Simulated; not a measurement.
# What PBE and CCSD(T) cost for B5H5O

B5H5O has 11 atoms, and is taken here with a charge of −2 and with spin multiplicity 1. A run at the CCSD(T)/def2-TZVPD level (270 basis functions) took 9.0 min, on 4 threads of an Intel Xeon at 2.7 GHz, building on an earlier run. Every run below took under ten minutes.

Neighbour distances: B–O 1.49 Å, B–B 1.68 to 1.87 Å, O–H 0.97 Å, B–H 1.23 to 1.24 Å. Single points, run with an electronic-structure code. Settings: def2-TZVPD (270 functions); no search from other starts; started from an earlier run.

| Method | Energy (hartree) | Correlation energy (hartree) | HOMO–LUMO gap (eV) | Wall time | Hardware | Notes |
| --- | --- | --- | --- | --- | --- | --- |
| PBE-D4 | −202.20299 | – | 0.69 | 2.5 s | 4 threads, Intel Xeon at 2.7 GHz |  |
| revPBE-D4 | −202.45551 | – | 0.55 | 3.1 s | 4 threads, Intel Xeon at 2.7 GHz |  |
| r²SCAN-D4 | −202.35630 | – | 1.15 | 6.5 s | 4 threads, Arm Neoverse V2 |  |
| HF | −201.06868 | – | 4.76 | 2.5 s | 4 threads, Intel Xeon at 2.7 GHz |  |
| PBE0-D4 | −202.22549 | – | 1.92 | 4.1 s | 4 threads, Intel Xeon at 2.7 GHz |  |
| ωB97X-V | −202.41442 | – | 4.95 | 11 s | 4 threads, Intel Xeon at 2.7 GHz |  |
| PBE-QIDH | −202.17475 | – | – | 9.5 s | 4 threads, Arm Neoverse V2 | 6 frozen orbitals |
| MP2 | −201.90833 | −0.83965 | – | 5.0 s | 4 threads, Arm Neoverse V2 | 6 frozen orbitals |
| RPA@PBE | −202.36852 | −1.34885 | – | 9.0 s | 4 threads, Intel Xeon at 2.7 GHz | 6 frozen orbitals |
| CCSD(T) | −201.97690 | −0.90821 | – | 9.0 min | 4 threads, Intel Xeon at 2.7 GHz | 6 frozen orbitals |

No ratio to PBE-D4 is drawn for the higher levels, because of different hardware or a start from an earlier run. The highest filled level lies above zero in at least one run, where the extra charge is then held only by the finite basis. MP2 gives 92 % of the correlation energy of CCSD(T).

The CCSD(T) run was launched with `dft run in.yaml --threads 4 --pin off --events-out ev --progress --plain --max-ram 4787MiB`.

Times are wall-clock times, each measured once on a shared host, where other jobs can slow it. The program was a development build of December 2026, and later builds may differ in speed. Results belong to these settings; their convergence is not shown here.
